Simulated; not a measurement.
What HF and r²SCAN cost for CH3FMgN

CH3FMgN has 7 atoms, and is taken here with a charge of +1 and with spin multiplicity 1. A run at the r²SCAN-D4/def2-SVP level (75 basis functions) finished in 1.4 s, on 1 thread of an Arm Neoverse V2. Every run below took under ten seconds.

Neighbour distances include: Mg–F 2.07 Å, Mg–N 2.15 Å, C–N 1.14 Å, Mg–H 1.53 Å. Single points, computed with an electronic-structure code. Each one ran with 1 thread of an Arm Neoverse V2.

Method     Basis                    Energy (hartree)  Wall time  Notes
r²SCAN-D4  def2-SVP (75 functions)  −393.98439        1.4 s      no search from other starts
HF         STO-3G (27 functions)    −387.90889        0.10 s

No ratio is drawn from the two times, since the runs differ in settings.

The r²SCAN-D4/def2-SVP run was launched with:
    dft run input.yaml --threads 1 --pin off --max-ram 2610MiB --events-out events.jsonl --progress --plain --runs-dir runs

Each time is the wall time of a single run on a host shared with other jobs, which makes it rough. The program was a development build of December 2026, and later builds may differ in speed. Unless noted, its times include a search for a lower state from other starts. Results belong to these settings; their convergence is not shown here.
